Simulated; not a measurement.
# Timings for W23BiS47: PBE, HSE06 and more

The system is a supercell of composition W23BiS47 with a charge of −1 per cell. A run at the HSE06 level (71 atoms, 1×1×1 shifted k mesh) finished in 73 s, on one NVIDIA H100 GPU and 4 threads of an AMD EPYC 7R13 (Zen 3), building on an earlier run. Every run below took under five minutes.

Cell: 71 atoms, edges of 10.833, 10.833 and 12.165 Å, angles of 90°, 90° and 120°, 17.41 Å³ per atom. Single points with forces, computed with an electronic-structure code. Settings: spin-polarised; total moment held. Each run used one NVIDIA H100 GPU and 4 threads of an AMD EPYC 7R13 (Zen 3).

| Method | Basis | k mesh | Gap (eV) | Largest force (eV/Å) | Net moment (μB) | Wall time | Notes |
| --- | --- | --- | --- | --- | --- | --- | --- |
| PBE | PAW (an earlier set), 420 eV | 2×2×2 shifted | none | 0.146 | 2.00 | 23 s | started from an earlier run; also populations, field gradients and analysis of states |
| r²SCAN | PAW (an earlier set), 500 eV | 2×2×2 shifted | 0.07 | 0.354 | 2.00 | 15 s |  |
| HSE06 | PAW (an earlier set), 420 eV | 1×1×1 shifted | – | 0.547 | – | 73 s | started from an earlier run; also populations, field gradients and analysis of states |

No ratio to PBE is drawn for r²SCAN or HSE06, since the runs differ in settings. At one k point in this cell, the results of HSE06 may be off.

Times are wall-clock times, each measured once on a shared host, where other jobs can slow it. Other jobs may have used the GPU too. The times of the program are those of a development build of December 2026. With spin, its times can include a search for a lower state. Gaps lie between the cell's highest filled and lowest empty level on the k mesh. The results hold for the settings shown, and need not be converged.
